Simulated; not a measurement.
# C3H12OSiTi: results and run times by method

C3H12OSiTi has 18 atoms, and is taken here with a charge of +1 and with spin multiplicity 2. A run at the HSE06-D4/def2-TZVP level (278 basis functions) needed 50 s, on 4 threads of an Arm Neoverse V2, building on an earlier run. Every run below took under a minute.

Neighbour distances include: Ti–O 1.77 Å, Ti–C 2.06 Å, Si–O 1.66 Å, Si–H 1.49 Å. Single points, computed with an electronic-structure code. Settings: def2-TZVP (278 functions); unrestricted; no search from other starts. Each one ran with 4 threads of an Arm Neoverse V2.

| Method | Energy (hartree) | Wall time | Notes |
| --- | --- | --- | --- |
| PBE-D4 | −1334.94800 | 8.5 s | started from an earlier run |
| HSE06-D4 | −1334.96332 | 50 s | started from an earlier run |
| PBE0-D4 | −1334.98957 | 58 s |  |

No ratio to PBE-D4 is drawn for HSE06-D4 or PBE0-D4, because of different settings or a start from an earlier run.

The HSE06-D4 run was launched with `dft run in.yaml --threads 4 --pin off --events-out ev --progress --plain --max-ram 4787MiB`.

Each time is the wall time of a single run on a host shared with other jobs, which makes it rough. The times of the program are those of a development build of December 2026. Results belong to these settings; their convergence is not shown here.
